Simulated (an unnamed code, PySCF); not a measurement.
# What PBE and CCSD(T) cost for CH8AlBSi2

CH8AlBSi2 has 13 atoms, and is taken here as neutral and with spin multiplicity 1. A run at the CCSD(T)/def2-TZVPP level (300 basis functions) needed 3.7 min in the unnamed code, on 4 threads of an Arm Neoverse V1.

Neighbour distances include: Si–Si 2.31 Å, Al–Si 2.65 to 2.78 Å, Si–C 1.88 Å, B–Si 1.87 Å. Single points, computed with the unnamed code. Hardware for each run: 4 threads of an Arm Neoverse V1.

| Method | Basis | Energy (hartree) | Correlation energy (hartree) | HOMO–LUMO gap (eV) | Dipole (D) | Wall time | Notes |
| --- | --- | --- | --- | --- | --- | --- | --- |
| PBE-D4 | def2-TZVPP (300 functions) | −888.64543 | – | 2.87 | 2.12 | 4.3 s | also forces |
| r²SCAN-D4 | def2-TZVPP (300 functions) | −889.05306 | – | 3.17 | 2.16 | 8.0 s | also forces |
| PBE0-D4 | def2-TZVPP (300 functions) | −888.73792 | – | 4.43 | – | 5.5 s |  |
| ωB97M-V | def2-TZVPP (300 functions) | −889.05653 | – | 8.03 | 2.08 | 19 s | also forces |
| ωB97X-V | def2-TZVPP (300 functions) | −889.01628 | – | 8.33 | – | 13 s |  |
| B2PLYP | def2-TZVPP (300 functions) | −888.73505 | – | – | – | 9.5 s | 17 frozen orbitals |
| MP2 | def2-QZVPP (564 functions) | −887.64370 | −0.65905 | – | – | 39 s | 17 frozen orbitals |
| CCSD(T) | def2-TZVPP (300 functions) | −887.67354 | −0.71589 | – | – | 3.7 min | 17 frozen orbitals |

At the same numerical settings on the same kind of machine, r²SCAN-D4/def2-TZVPP took about 1.9 times as long as PBE-D4/def2-TZVPP, and ωB97M-V/def2-TZVPP about 4.5 times. No ratio to PBE-D4/def2-TZVPP is drawn for the other higher levels, since the runs differ in settings.

Neighbour distances include: Si–Si 2.31 Å, Al–Si 2.65 to 2.78 Å, Si–C 1.88 Å, B–Si 1.87 Å. Single points with forces, computed with PySCF 2.14.0. Each one ran with 1 thread of an Intel Xeon at 2.7 GHz.

| Method | Basis | Energy (hartree) | Correlation energy (hartree) | HOMO–LUMO gap (eV) | Dipole (D) | Notes |
| --- | --- | --- | --- | --- | --- | --- |
| TPSS | cc-pVDZ (122 functions) | −889.21324 | – | 3.15 | 2.16 |  |
| B3LYP | cc-pVDZ (122 functions) | −889.17345 | – | 4.23 | 2.16 |  |
| MP2 | STO-3G (45 functions) | −876.75204 | −0.22876 | – | – | 17 frozen orbitals |

The CCSD(T)/def2-TZVPP run was launched with `dft run in.yaml --threads 4 --pin off --events-out ev --progress --plain --max-ram 10444MiB`.

Times are wall-clock times, each measured once on a shared host, where other jobs can slow it. The times of the unnamed code are those of a development build of December 2026. Unless noted, its times include a search for a lower state from other starts. The results hold for the settings shown, and need not be converged.
